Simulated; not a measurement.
How long does CCSD(T) take for C2H3NO?

C2H3NO (SMILES NC#CO) has 7 atoms, and is taken here as neutral and with spin multiplicity 1. A run at the CCSD(T)/def2-TZVPP level (166 basis functions) needed 18 s, on 2 threads of an Intel Xeon Platinum 8488C (Sapphire Rapids).

Neighbour distances include: C–O 1.31 Å, C–N 1.35 Å, C–C 1.20 Å, O–H 0.96 Å. Single points, computed with an electronic-structure code. Each one ran with 2 threads of an Intel Xeon Platinum 8488C (Sapphire Rapids).

Method     Basis                       Energy (hartree)  Correlation energy (hartree)  HOMO–LUMO gap (eV)  Dipole (D)  Wall time  Notes
BLYP-D4    def2-TZVPP (166 functions)  −207.94036        –                             4.46                –           0.95 s
revPBE-D4  def2-TZVPP (166 functions)  −207.93766        –                             4.64                –           0.95 s
B97M-V     def2-TZVPP (166 functions)  −207.94699        –                             5.26                –           2.8 s
r²SCAN-D4  def2-TZVPP (166 functions)  −207.86698        –                             5.62                0.75        1.9 s      also forces
BHLYP-D4   def2-TZVPP (166 functions)  −207.86646        –                             8.65                –           1.2 s
HSE06-D4   def2-TZVPP (166 functions)  −207.73854        –                             6.09                –           1.2 s
PBE0-D4    def2-TZVPP (166 functions)  −207.74900        –                             6.86                –           1.1 s
B2PLYP     def2-TZVPP (166 functions)  −207.82545        –                             –                   –           2.1 s      4 frozen orbitals
MP2        def2-QZVPP (318 functions)  −207.59319        −0.80004                      –                   –           7.5 s      4 frozen orbitals
RPA@PBE    def2-TZVPP (166 functions)  −207.89694        −1.15326                      –                   –           2.3 s      4 frozen orbitals
CCSD(T)    def2-TZVPP (166 functions)  −207.57548        −0.79159                      –                   –           18 s       4 frozen orbitals

On like hardware and at like settings, B2PLYP/def2-TZVPP took about 0.75 times as long as B97M-V/def2-TZVPP, RPA@PBE/def2-TZVPP about 0.82 times and CCSD(T)/def2-TZVPP about 6.4 times. A ratio under one can come from fewer iterations or a quieter host. No ratio to B97M-V/def2-TZVPP is drawn for MP2/def2-QZVPP, since the runs differ in settings.

The CCSD(T)/def2-TZVPP run was launched with:
    dft run in.yaml --threads 2 --pin off --events-out ev --progress --plain --max-ram 4352MiB

Each time is the wall time of a single run on a shared host, where other jobs can slow it. The program was a development build of December 2026, and later builds may differ in speed. Unless noted, its times include a search for a lower state from other starts. The results hold for the settings shown, and need not be converged.
